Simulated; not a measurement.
# How long does r²SCAN take for Zr3W?

The system is a crystal of composition Zr3W. A run at the r²SCAN level (4 atoms, 14×14×4 k mesh) needed 1.9 min, on 1 thread of an Intel Xeon at 2.5 GHz (Skylake/Cascade Lake).

Cell: 4 atoms, space group Cmmm, edges of 3.006, 3.006 and 10.008 Å, angles of 90°, 90° and 112.5°, 20.89 Å³ per atom. Single points with forces and stress, computed with an electronic-structure code. Settings: a 14×14×4 k mesh; no spin polarisation. Each run used 1 thread of an Intel Xeon at 2.5 GHz (Skylake/Cascade Lake).

| Method | Basis | Gap (eV) | Pressure (GPa) | Largest force (eV/Å) | Wall time | Notes |
| --- | --- | --- | --- | --- | --- | --- |
| PBE | PAW, 420 eV | none | 0.0 | 0.001 | 2.9 min | also bands on a path, DOS, Bader charges and populations |
| r²SCAN | PAW, 500 eV | none | −0.5 | 0.130 | 1.9 min |  |

No ratio is drawn from the two times, since the runs differ in settings.

The r²SCAN run was launched with `dft run input.yaml --threads 1 --pin off --max-ram 2560MiB --backend cpu --events-out ev --progress --plain --runs-dir out`.

Each time is the wall time of a single run on a shared host, where other jobs can slow it. The times of the program are those of a development build of December 2026. The results hold for the settings shown, and need not be converged.
